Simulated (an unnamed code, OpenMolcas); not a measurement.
# ScF3: results and run times by method

ScF3 has 4 atoms, and is taken here as neutral and with spin multiplicity 1. A run at the CCSD(T)/def2-TZVPP level (157 basis functions) took 35 s in the unnamed code, on 4 threads of an Arm Neoverse V1, building on an earlier run.

Neighbour distances: Sc–F 1.85 Å. Single points, computed with the unnamed code. Settings: no search from other starts; started from an earlier run. Each run used 4 threads of an Arm Neoverse V1.

| Method | Basis | Energy (hartree) | Correlation energy (hartree) | HOMO–LUMO gap (eV) | Wall time | Notes |
| --- | --- | --- | --- | --- | --- | --- |
| PBE-D4 | def2-TZVP (138 functions) | −1060.13912 | – | 5.56 | 1.1 s |  |
| revPBE-D4 | def2-TZVP (138 functions) | −1060.43851 | – | 5.60 | 0.90 s |  |
| r²SCAN-D4 | def2-TZVP (138 functions) | −1060.48298 | – | 6.37 | 2.3 s |  |
| HF | def2-TZVP (138 functions) | −1058.48181 | – | 16.48 | 0.70 s |  |
| CAM-B3LYP-D4 | def2-TZVP (138 functions) | −1060.60327 | – | 10.85 | 2.1 s |  |
| PBE0-D4 | def2-TZVP (138 functions) | −1060.15655 | – | 8.47 | 1.5 s |  |
| r²SCAN0-D4 | def2-TZVP (138 functions) | −1060.41907 | – | 9.06 | 2.5 s |  |
| B2PLYP | def2-TZVP (138 functions) | −1060.31919 | – | – | 2.4 s | 8 frozen orbitals |
| MP2 | def2-TZVP (138 functions) | −1059.52110 | −1.03928 | – | 1.1 s | 8 frozen orbitals |
| RPA@PBE | def2-TZVP (138 functions) | −1059.94671 | −1.55934 | – | 2.2 s | 8 frozen orbitals |
| CCSD(T) | def2-TZVPP (157 functions) | −1059.57713 | −1.09067 | – | 35 s | 8 frozen orbitals |

No ratio to PBE-D4/def2-TZVP is drawn for the higher levels, because of different settings or a start from an earlier run.

Another geometry was used too. Neighbour distances: Sc–F 1.76 Å. Single points, computed with OpenMolcas 26.06. Each run used 1 thread of an Arm Neoverse V2.

| Method | Basis | Energy (hartree) | Correlation energy (hartree) | HOMO–LUMO gap (eV) | Dipole (D) | Notes |
| --- | --- | --- | --- | --- | --- | --- |
| PBE | def2-TZVP (138 functions) | −1060.12250 | – | 6.16 | 0.01 | also forces |
| HF | 6-31G* (76 functions) | −1058.27778 | – | 16.96 | 0.01 | also forces |
| B3LYP | 6-31G* (76 functions) | −1060.43132 | – | 8.11 | 0.01 | also forces |
| MP2 | 3-21G (56 functions) | −1053.60339 | −0.54400 | – | – | 8 frozen orbitals; also forces |
| CISD | ANO-S-VDZP (76 functions) | −1059.11718 | −0.69974 | – | – | 9 frozen orbitals |

The CCSD(T)/def2-TZVPP run was launched with `dft run in.yaml --threads 4 --pin off --events-out ev --progress --plain --max-ram 3916MiB`.

Each time is the wall time of a single run on a host shared with other jobs, which makes it rough. The unnamed code was a development build of December 2026, and later builds may differ in speed. The results hold for the settings shown, and need not be converged.
